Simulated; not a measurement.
What PBE and HSE06 cost for La36CuO54

The system is a supercell of composition La36CuO54. A run at the HSE06 level (91 atoms, 1×1×1 k mesh) needed 16 min, on 8 threads of an Intel Xeon Platinum 8259CL (Cascade Lake), building on an earlier run.

Cell: 91 atoms, edges of 11.822, 11.822 and 12.376 Å, angles of 90°, 90° and 120°, 16.46 Å³ per atom. Single points with forces, computed with an electronic-structure code. Settings: spin-polarised; total moment held. Hardware for each run: 8 threads of an Intel Xeon Platinum 8259CL (Cascade Lake).

Method  Basis                         k mesh         Gap (eV)  Largest force (eV/Å)  Net moment (μB)  Wall time  Notes
PBE     PAW (an earlier set), 420 eV  2×2×2 shifted  0.46      0.051                 1.00             6.3 min    started from an earlier run; also populations, field gradients and analysis of states
r²SCAN  PAW (an earlier set), 500 eV  1×1×1          0.82      0.254                 1.00             73 s
HSE06   PAW (an earlier set), 420 eV  1×1×1          1.35      0.183                 1.00             16 min     started from an earlier run; also populations, field gradients and analysis of states

No ratio to PBE is drawn for r²SCAN or HSE06, since the runs differ in settings.

The HSE06 run was launched with:
    dft run input.yaml --threads 8 --pin off --max-ram 19783MiB --backend cpu --events-out ev --progress --plain --runs-dir out

Each time is the wall time of a single run on a shared host, where other jobs can slow it. The program was a development build of December 2026, and later builds may differ in speed. With spin, its times can include a search for a lower state. Gaps lie between the cell's highest filled and lowest empty level on the k mesh. Results belong to these settings; their convergence is not shown here.
